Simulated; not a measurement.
# What PBE and CCSD(T) cost for C6H6O2

C6H6O2 has 14 atoms, and is taken here with a charge of +1 and with spin multiplicity 2. A run at the CCSD(T)/def2-TZVPP level (332 basis functions) needed 61 s, on one NVIDIA H100 GPU and 2 threads of an AMD EPYC 7R13 (Zen 3). Every run below took under five minutes.

Neighbour distances: C–O 1.36 Å, C–C 1.39 Å, O–H 0.96 Å, C–H 1.08 to 1.09 Å. Single points, computed with an electronic-structure code. Settings: unrestricted. Each one ran with one NVIDIA H100 GPU and 2 threads of an AMD EPYC 7R13 (Zen 3).

| Method | Basis | Energy (hartree) | Correlation energy (hartree) | Wall time | Notes |
| --- | --- | --- | --- | --- | --- |
| PBE-D4 | def2-TZVPP (332 functions) | −382.12325 | – | 3.6 s |  |
| r²SCAN-D4 | def2-TZVPP (332 functions) | −382.35945 | – | 5.5 s |  |
| B3LYP-D4 | def2-TZVPP (332 functions) | −382.58115 | – | 3.8 s |  |
| PBE0-D4 | def2-TZVPP (332 functions) | −382.13244 | – | 3.5 s |  |
| ωB97M-V | def2-TZVPP (332 functions) | −382.42164 | – | 5.0 s |  |
| B2PLYP | def2-TZVPP (332 functions) | −382.25487 | – | 4.6 s | 8 frozen orbitals |
| MP2 | def2-QZVPP (636 functions) | −381.79125 | −1.46233 | 12 s | 8 frozen orbitals |
| CCSD(T) | def2-TZVPP (332 functions) | −381.77958 | −1.46686 | 61 s | 8 frozen orbitals |

No ratio to PBE-D4/def2-TZVPP is drawn for the higher levels, because of different settings or searches for a lower state.

The CCSD(T)/def2-TZVPP run was launched with `dft run in.yaml --threads 2 --pin off --events-out ev --progress --plain --max-ram 22528MiB --backend cuda --devices 0, --max-vram 18GiB`.

Times are wall-clock times, each measured once on a shared host, where other jobs can slow it. Other jobs may have used the GPU too. The program was a development build of December 2026, and later builds may differ in speed. Unless noted, its times include a search for a lower state from other starts. Results belong to these settings; their convergence is not shown here.
